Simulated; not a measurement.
# C5H6N2Se at 2 levels of theory: results, times and hardware

C5H6N2Se (SMILES C[Se]c1ncccn1) has 14 atoms, and is taken here as neutral and with spin multiplicity 3, which need not be its ground state. A run at the PBE0/def2-SVPD level (229 basis functions) needed 51 s, on 4 threads of an Arm Neoverse V1. Every run below took under a minute.

Neighbour distances: C–Se 1.89 to 1.94 Å, C–N 1.33 Å, C–C 1.39 to 1.40 Å, C–H 1.09 to 1.10 Å. Single point, run with an electronic-structure code. Settings: def2-SVPD (229 functions); unrestricted. PBE0 took 51 s on 4 threads of an Arm Neoverse V1. Result: energy −2703.92234 hartree.

Another geometry was used too. Neighbour distances: C–Se 1.92 to 1.96 Å, C–N 1.32 Å, C–C 1.39 Å, C–H 1.08 to 1.09 Å. Single point, computed with an electronic-structure code. Settings: def2-SVP (160 functions); unrestricted; no search from other starts. r²SCAN-D4 took 7.2 s on 4 threads of an Arm Neoverse V1. Result: energy −2704.36463 hartree.

The PBE0/def2-SVPD run was launched with `dft run input.yaml --threads 4 --pin off --max-ram 7830MiB --events-out events.jsonl --progress --plain --runs-dir runs`.

Each time is the wall time of a single run on a host shared with other jobs, which makes it rough. The times of the program are those of a development build of December 2026. Unless noted, its times include a search for a lower state from other starts. The results hold for the settings shown, and need not be converged.
